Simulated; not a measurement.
# The cost of calculations on C2H6Sn2

C2H6Sn2 (SMILES C[CH2][Sn]#[SnH]) has 10 atoms, and is taken here as neutral and with spin multiplicity 1. A run at the CCSD(T)/def2-SVP level (110 basis functions) took 37 s, on 2 threads of an Intel Xeon at 2.7 GHz. Every run below took under a minute.

Neighbour distances include: Sn–Sn 2.85 Å, Sn–C 2.28 Å, C–C 1.53 Å, Sn–H 1.90 Å. Single points, computed with an electronic-structure code. Settings: core potential. Each run used 2 threads of an Intel Xeon at 2.7 GHz.
- MP2 (def2-TZVPP, 246 functions; 10 frozen orbitals): 16 s; energy −506.91133 hartree, correlation energy −0.98619 hartree
- CCSD(T) (def2-SVP, 110 functions; 10 frozen orbitals): 37 s; energy −506.38806 hartree, correlation energy −0.56155 hartree

No cost ratio is given, since the runs differ in settings.

Another geometry was used too. Neighbour distances include: Sn–Sn 2.57 Å, Sn–C 2.28 Å, C–C 1.53 Å, Sn–H 1.80 Å. Single point, run with an electronic-structure code. Settings: def2-SVP (110 functions); no search from other starts; core potential. r²SCAN-D4 took 3.3 s on 2 threads of an Intel Xeon at 2.7 GHz. Result: energy −508.42480 hartree.

The CCSD(T)/def2-SVP run was launched with `dft run input.yaml --threads 2 --pin off --max-ram 4350MiB --events-out events.jsonl --progress --plain --runs-dir runs`.

Each time is the wall time of a single run on a host shared with other jobs, which makes it rough. The program was a development build of December 2026, and later builds may differ in speed. Unless noted, its times include a search for a lower state from other starts. The results hold for the settings shown, and need not be converged.
